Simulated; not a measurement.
# WH3O3Cl2F: results and run times by method

WH3O3Cl2F (SMILES [OH][W]([OH])([OH])([F])([Cl])[Cl]) has 10 atoms, and is taken here as neutral and with spin multiplicity 3, which need not be its ground state. A run at the BHLYP-D3(BJ)/def2-TZVPP level (306 basis functions) needed 17 s, on one NVIDIA H100 GPU and 2 threads of an AMD EPYC 7R13 (Zen 3).

Neighbour distances: W–Cl 2.31 to 2.36 Å, W–F 1.90 Å, W–O 1.85 to 1.86 Å, O–H 0.96 Å. Single points with forces, computed with an electronic-structure code. Settings: unrestricted; core potential.

| Method | Basis | Energy (hartree) | Dipole (D) | Wall time | Hardware |
| --- | --- | --- | --- | --- | --- |
| HF | def2-SVPD (205 functions) | −1310.72203 | 7.31 | 3.2 min | 2 threads, AMD EPYC 7R13 (Zen 3) |
| BHLYP-D3(BJ) | def2-TZVPP (306 functions) | −1314.83995 | 4.63 | 17 s | 1 × NVIDIA H100 + 2 threads, AMD EPYC 7R13 (Zen 3) |

No cost ratio is given, since the runs differ in hardware and settings.

The BHLYP-D3(BJ)/def2-TZVPP run was launched with `dft run in.yaml --threads 2 --pin off --events-out ev --progress --plain --max-ram 20480MiB --backend cuda --devices 0, --max-vram 18GiB`.

Each time is the wall time of a single run on a host shared with other jobs, which makes it rough. Other jobs may have used the GPU too. The times of the program are those of a development build of December 2026. Unless noted, its times include a search for a lower state from other starts. Results belong to these settings; their convergence is not shown here.
